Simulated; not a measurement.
# CH6B2 at 12 levels of theory: results, times and hardware

CH6B2 (SMILES BCB) has 9 atoms, and is taken here as neutral and with spin multiplicity 1. A run at the CCSD(T)/def2-TZVPP level (177 basis functions) needed 20 s, on 2 threads of an Arm Neoverse V1.

Neighbour distances: B–C 1.55 Å, C–H 1.09 to 1.11 Å, B–H 1.20 Å. Single points, computed with an electronic-structure code. Hardware for each run: 2 threads of an Arm Neoverse V1.

| Method | Basis | Energy (hartree) | Correlation energy (hartree) | HOMO–LUMO gap (eV) | Dipole (D) | Wall time | Notes |
| --- | --- | --- | --- | --- | --- | --- | --- |
| LDA | def2-TZVPP (177 functions) | −90.39618 | – | 4.48 | – | 0.90 s |  |
| BLYP-D4 | def2-TZVPP (177 functions) | −91.34846 | – | 4.88 | – | 1.6 s |  |
| B97M-V | def2-TZVPP (177 functions) | −91.42203 | – | 5.43 | – | 6.5 s |  |
| r²SCAN-D4 | def2-TZVPP (177 functions) | −91.33224 | – | 5.46 | 0.84 | 3.2 s | also forces |
| CAM-B3LYP-D4 | def2-TZVPP (177 functions) | −91.34089 | – | 9.72 | – | 2.1 s |  |
| HSE06-D4 | def2-TZVPP (177 functions) | −91.26401 | – | 6.37 | – | 2.0 s |  |
| PBE0-D4 | def2-TZVPP (177 functions) | −91.27136 | – | 7.16 | – | 1.9 s |  |
| B2PLYP | def2-TZVPP (177 functions) | −91.30162 | – | – | – | 3.1 s | 3 frozen orbitals |
| MP2 | def2-QZVPP (351 functions) | −91.13565 | −0.40541 | – | – | 12 s | 3 frozen orbitals |
| RPA@PBE | def2-TZVPP (177 functions) | −91.41031 | −0.71201 | – | – | 3.1 s | 3 frozen orbitals |
| CCSD(T) | def2-TZVPP (177 functions) | −91.16431 | −0.43876 | – | – | 20 s | 3 frozen orbitals |

With matching settings and hardware, B2PLYP/def2-TZVPP took about 2.0 times as long as BLYP-D4/def2-TZVPP, RPA@PBE/def2-TZVPP about 2.0 times and CCSD(T)/def2-TZVPP about 13 times. No ratio to BLYP-D4/def2-TZVPP is drawn for r²SCAN-D4/def2-TZVPP or MP2/def2-QZVPP, since the runs differ in settings.

Neighbour distances at the start: B–C 1.53 to 1.59 Å, C–H 1.12 Å, B–H 1.14 to 1.22 Å. Geometry optimisations, computed with an electronic-structure code. Settings: def2-SVP (72 functions).

| Method | Energy (hartree) | Dipole (D) | Wall time | Hardware | Notes |
| --- | --- | --- | --- | --- | --- |
| PBE-D4 | −91.14091 | 0.92 | 7.0 s | 2 threads, Arm Neoverse V1 |  |
| r²SCAN-D4 | −91.22928 | 0.86 | 19 s | 1 thread, Arm Neoverse V1 |  |
| PBE0-D4 | −91.17251 | 0.84 | 8.2 s | 1 thread, Arm Neoverse V2 | no search from other starts |

No ratio to PBE-D4 is drawn for r²SCAN-D4 or PBE0-D4, since the runs differ in hardware and settings.

The CCSD(T)/def2-TZVPP run was launched with `dft run in.yaml --threads 2 --pin off --events-out ev --progress --plain --max-ram 4352MiB`.

Each time is the wall time of a single run on a shared host, where other jobs can slow it. The program was a development build of December 2026, and later builds may differ in speed. Unless noted, its times include a search for a lower state from other starts. Results belong to these settings; their convergence is not shown here.
